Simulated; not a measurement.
# Timings for C3H11FGaN: r²SCAN and PBE0

C3H11FGaN (SMILES CC[CH2][GaH-]([NH3+])[F]) has 17 atoms, and is taken here as neutral and with spin multiplicity 3, which need not be its ground state. A run at the PBE0/def2-SVPD level (229 basis functions) took 23 s, on 4 threads of an Arm Neoverse V2. Every run below took under a minute.

Neighbour distances include: Ga–F 1.81 Å, Ga–N 2.13 Å, Ga–C 1.98 Å, C–C 1.53 to 1.54 Å. Single point, computed with an electronic-structure code. Settings: def2-SVPD (229 functions); unrestricted. PBE0 took 23 s on 4 threads of an Arm Neoverse V2. Result: energy −2199.25242 hartree.

Another geometry was used too. Neighbour distances include: Ga–F 1.78 Å, Ga–N 2.23 Å, Ga–C 2.04 Å, C–C 1.52 to 1.53 Å. Single point, run with an electronic-structure code. Settings: def2-SVP (157 functions); unrestricted; no search from other starts. r²SCAN-D4 took 4.5 s on 4 threads of an Arm Neoverse V2. Result: energy −2199.62040 hartree.

The PBE0/def2-SVPD run was launched with `dft run input.yaml --threads 4 --pin off --max-ram 7830MiB --events-out events.jsonl --progress --plain --runs-dir runs`.

Each time is the wall time of a single run on a host shared with other jobs, which makes it rough. The program was a development build of December 2026, and later builds may differ in speed. Unless noted, its times include a search for a lower state from other starts. The results hold for the settings shown, and need not be converged.
